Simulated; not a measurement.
Timings for C4H3F5: PBE, CCSD(T) and more

C4H3F5 has 12 atoms, and is taken here with a charge of +1 and with spin multiplicity 2. A run at the CCSD(T)/def2-TZVPP level (321 basis functions) finished in 6.3 min, on one NVIDIA H100 GPU and 2 threads of an AMD EPYC 7R13 (Zen 3). Every run below took under ten minutes.

Neighbour distances: C–F 1.33 to 1.38 Å, C–C 1.32 to 1.49 Å, C–H 1.08 to 1.10 Å. Single points, computed with an electronic-structure code. Settings: unrestricted. Each run used one NVIDIA H100 GPU and 2 threads of an AMD EPYC 7R13 (Zen 3).

Method     Basis                       Energy (hartree)  Correlation energy (hartree)  Wall time  Notes
PBE-D4     def2-TZVPP (321 functions)  −652.66302        –                             20 s
r²SCAN-D4  def2-TZVPP (321 functions)  −653.02522        –                             13 s
B3LYP-D4   def2-TZVPP (321 functions)  −653.31573        –                             12 s
PBE0-D4    def2-TZVPP (321 functions)  −652.65762        –                             11 s
ωB97M-V    def2-TZVPP (321 functions)  −653.13313        –                             19 s
B2PLYP     def2-TZVPP (321 functions)  −652.90314        –                             19 s       9 frozen orbitals
MP2        def2-QZVPP (603 functions)  −652.30811        −1.97780                      14 s       9 frozen orbitals
CCSD(T)    def2-TZVPP (321 functions)  −652.21501        −1.91271                      6.3 min    9 frozen orbitals

No ratio to PBE-D4/def2-TZVPP is drawn for the higher levels, because of different settings or searches for a lower state.

The CCSD(T)/def2-TZVPP run was launched with:
    dft run in.yaml --threads 2 --pin off --events-out ev --progress --plain --max-ram 32768MiB --backend cuda --devices 0, --max-vram 18GiB

Times are wall-clock times, each measured once on a shared host, where other jobs can slow it. Other jobs may have used the GPU too. The times of the program are those of a development build of December 2026. Unless noted, its times include a search for a lower state from other starts. The results hold for the settings shown, and need not be converged.
